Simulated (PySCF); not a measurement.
# C4H7NO: results and run times by method

C4H7NO (SMILES C=CN(C)C=O) has 13 atoms, and is taken here as neutral and with spin multiplicity 1. An NMR calculation at the PBE0/pcSseg-1 level (137 basis functions) finished in 12 s in PySCF, on 1 thread of an Intel Xeon Platinum 8488C (Sapphire Rapids). Every run below took under a minute.

Neighbour distances: C–O 1.21 Å, C–N 1.36 to 1.45 Å, C–C 1.33 Å, C–H 1.07 to 1.10 Å. NMR calculation, run with PySCF 2.14.0 (with in-house routines). Settings: pcSseg-1 (137 functions); density fitting. PBE0 took 12 s on 1 thread of an Intel Xeon Platinum 8488C (Sapphire Rapids). Result: mean C shielding 80.0 ppm, mean H shielding 26.92 ppm, HOMO–LUMO gap 6.62 eV.

Neighbour distances: C–O 1.21 Å, C–N 1.36 to 1.45 Å, C–C 1.33 Å, C–H 1.07 to 1.10 Å. NMR calculation, run with PySCF 2.14.0 (with in-house routines). Settings: pcSseg-1 (137 functions); density fitting. BP86 took 19 s on 1 thread of an Arm Neoverse V1. Result: mean C shielding 77.7 ppm, mean H shielding 26.92 ppm, HOMO–LUMO gap 4.51 eV.

Each time is the wall time of a single run on a shared host, where other jobs can slow it. The results hold for the settings shown, and need not be converged.
